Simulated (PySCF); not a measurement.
# Timings for C6H13N: LDA and PBE0

C6H13N (SMILES C=CCCN(C)C) has 20 atoms, and is taken here as neutral and with spin multiplicity 1. An NMR calculation at the PBE0/pcSseg-1 level (184 basis functions) finished in 44 s in PySCF, on 1 thread of an Intel Xeon Platinum 8488C (Sapphire Rapids). Every run below took under a minute.

Neighbour distances: C–N 1.45 Å, C–C 1.32 to 1.55 Å, C–H 1.08 to 1.10 Å. NMR calculations with field gradients, computed with PySCF 2.14.0 (with in-house routines). Settings: pcSseg-1 (184 functions); density fitting. Hardware for each run: 1 thread of an Intel Xeon Platinum 8488C (Sapphire Rapids).

| Method | Mean C shielding (ppm) | Mean H shielding (ppm) | HOMO–LUMO gap (eV) | Wall time | Notes |
| --- | --- | --- | --- | --- | --- |
| LDA | 105.2 | 28.01 | 3.86 | 34 s | also a triplet excitation |
| PBE0 | 112.2 | 28.58 | 6.38 | 44 s | also fields on a grid |

No cost ratio is given, since the runs differ in settings.

Each time is the wall time of a single run on a host shared with other jobs, which makes it rough. The results hold for the settings shown, and need not be converged.
